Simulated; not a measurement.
# The cost of calculations on KYTe2

The system is a crystal of composition KYTe2. A run at the r²SCAN level (8 atoms, 6×6×6 k mesh) needed 38 s, on 2 threads of an Arm Neoverse V2. Every run below took under five minutes.

Cell: 8 atoms, space group I4_1/amd, edges of 8.055 Å, angles of 132.6°, 132.6° and 69.3°, 34.75 Å³ per atom. Single points with forces, stress and bands on a path, run with an electronic-structure code. Settings: a 6×6×6 k mesh; no spin polarisation. Each run used 2 threads of an Arm Neoverse V2.

| Method | Basis | Gap (eV) | Pressure (GPa) | Largest force (eV/Å) | Wall time |
| --- | --- | --- | --- | --- | --- |
| PBE | PAW, 420 eV | 1.19 | 0.3 | 0.022 | 16 s |
| r²SCAN | PAW, 500 eV | 1.54 | 0.0 | 0.001 | 38 s |

No cost ratio is given, since the runs differ in settings.

Starting cell: 8 atoms, space group I4_1/amd, edges of 7.947 Å, angles of 132.7°, 132.7° and 69.2°, 33.27 Å³ per atom. Relaxation of cell and atoms, run with an electronic-structure code. Further output: fields on a grid. Settings: plane waves to 500 eV with PAW; a 6×6×6 k mesh; no spin polarisation. r²SCAN+rVV10 took 2.2 min on 4 threads of an Arm Neoverse V1. Result: relaxed volume 34.02 Å³/atom, gap 1.46 eV.

The r²SCAN run was launched with `dft run input.yaml --threads 2 --pin off --max-ram 3686MiB --backend cpu --events-out ev --progress --plain --runs-dir out`.

Each time is the wall time of a single run on a host shared with other jobs, which makes it rough. The program was a development build of December 2026, and later builds may differ in speed. Gaps are read on the k mesh, which can miss the band edges. The results hold for the settings shown, and need not be converged.
